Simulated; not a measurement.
# How long does r²SCAN take for C3H5AlCl2?

C3H5AlCl2 (SMILES C=C[CH2][Al]([Cl])[Cl]) has 11 atoms, and is taken here as neutral and with spin multiplicity 1. A run at the r²SCAN-D4/def2-SVP level (121 basis functions) took 2.8 s, on 2 threads of an Arm Neoverse V1.

Neighbour distances: Al–Cl 2.03 Å, Al–C 2.02 Å, C–C 1.32 to 1.49 Å, C–H 1.08 to 1.10 Å. Single points, computed with an electronic-structure code. Each one ran with 2 threads of an Arm Neoverse V1.
- r²SCAN-D4 (def2-SVP, 121 functions; no search from other starts): 2.8 s; energy −1279.67565 hartree, HOMO–LUMO gap 4.72 eV
- HF (STO-3G, 47 functions): 0.24 s; energy −1263.46454 hartree

No cost ratio is given, since the runs differ in settings.

The r²SCAN-D4/def2-SVP run was launched with `dft run input.yaml --threads 2 --pin off --max-ram 5220MiB --events-out events.jsonl --progress --plain --runs-dir runs`.

Times are wall-clock times, each measured once on a shared host, where other jobs can slow it. The program was a development build of December 2026, and later builds may differ in speed. Unless noted, its times include a search for a lower state from other starts. The results hold for the settings shown, and need not be converged.
